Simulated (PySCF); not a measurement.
# C5H5F3O: results and run times by method

C5H5F3O (SMILES O=C1CC(C(F)(F)F)C1) has 14 atoms, and is taken here as neutral and with spin multiplicity 1. An NMR calculation at the PBE0/pcSseg-1 level (178 basis functions) needed 28 s in PySCF, on 1 thread of an Intel Xeon Platinum 8488C (Sapphire Rapids). Every run below took under a minute.

Neighbour distances: C–F 1.34 Å, C–O 1.19 Å, C–C 1.51 to 1.54 Å, C–H 1.09 Å. NMR calculations, run with PySCF 2.14.0 (with in-house routines). Settings: density fitting. Each run used 1 thread of an Intel Xeon Platinum 8488C (Sapphire Rapids).

| Method | Basis | Mean C shielding (ppm) | Mean H shielding (ppm) | HOMO–LUMO gap (eV) | Wall time | Notes |
| --- | --- | --- | --- | --- | --- | --- |
| revPBE | def2-SVPD (232 functions) | 99.1 | 28.46 | 4.02 | 40 s | continuum solvent, tetrahydrofuran; also field gradients and a triplet excitation |
| PBE0 | pcSseg-1 (178 functions) | 90.4 | 28.27 | 6.70 | 28 s | continuum solvent, chloroform; also field gradients |
| mPW1PW91 | pcSseg-1 (178 functions) | 91.2 | 28.52 | 6.63 | 25 s |  |

No ratio to revPBE/def2-SVPD is drawn for PBE0/pcSseg-1 or mPW1PW91/pcSseg-1, since the runs differ in settings.

Each time is the wall time of a single run on a shared host, where other jobs can slow it. The results hold for the settings shown, and need not be converged.
